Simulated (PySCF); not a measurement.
# What KT3 and PBE0 cost for C16H15FO

C16H15FO (SMILES C=Cc1ccc(-c2ccc(OCC)cc2)cc1F) has 33 atoms, and is taken here as neutral and with spin multiplicity 1. An NMR calculation at the PBE0/pcSseg-2 level (858 basis functions) finished in 62 s in PySCF, on 2 threads of an AMD EPYC 9R45 (Zen 5). Every run below took under five minutes.

Neighbour distances: C–F 1.34 Å, C–O 1.35 to 1.41 Å, C–C 1.34 to 1.51 Å, C–H 1.09 to 1.11 Å. NMR calculations, computed with PySCF 2.14.0 (with in-house routines). Settings: pcSseg-2 (858 functions); density fitting. Each one ran with 2 threads of an AMD EPYC 9R45 (Zen 5).
- KT3: 33 s; mean C shielding 65.2 ppm, mean H shielding 25.95 ppm, HOMO–LUMO gap 2.97 eV
- PBE0: 62 s; mean C shielding 58.0 ppm, mean H shielding 25.65 ppm, HOMO–LUMO gap 4.55 eV

No cost ratio is given, since the runs differ in settings.

Times are wall-clock times, each measured once on a shared host, where other jobs can slow it. The results hold for the settings shown, and need not be converged.
